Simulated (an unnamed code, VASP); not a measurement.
# PdAsF5 at 2 levels of theory: results, times and hardware

The system is a crystal of composition PdAsF5. A relaxation of cell and atoms at the r²SCAN+rVV10 level (7 atoms, 6×6×4 k mesh) took 41 min in VASP, with 1 MPI rank on an Intel Xeon Platinum 8259CL (Cascade Lake).

Starting cell: 7 atoms, space group P4/mmm, edges of 3.433, 3.433 and 6.713 Å, angles of 90°, 11.30 Å³ per atom. Relaxation of cell and atoms, run with VASP 6.6.1. Settings: plane waves to 600 eV with PAW (As, F, Pd); a 6×6×4 k mesh; no spin polarisation. r²SCAN+rVV10 took 41 min with 1 MPI rank on an Intel Xeon Platinum 8259CL (Cascade Lake). Result: relaxed volume 11.11 Å³/atom, no gap.

The time of r²SCAN+rVV10 includes a first step with PBE, which took 2.6 min.

Starting cell: 7 atoms, space group P1, edges of 3.568, 3.611 and 5.696 Å, angles of 91.4°, 89° and 90.3°, 10.48 Å³ per atom. Relaxation of cell and atoms, computed with the unnamed code. Settings: plane waves to 420 eV with PAW; a 6×6×4 k mesh; no spin polarisation; PBEsol. Result: relaxed volume 14.55 Å³/atom, gap 1.26 eV.

Each step of the r²SCAN+rVV10 run was launched with `mpirun -np 1 vasp_std > vasp.out`.

Times are wall-clock times, each measured once on a shared host, where other jobs can slow it. The unnamed code was a development build of December 2026. Gaps are read on the k mesh, which can miss the band edges. Results belong to these settings; their convergence is not shown here.
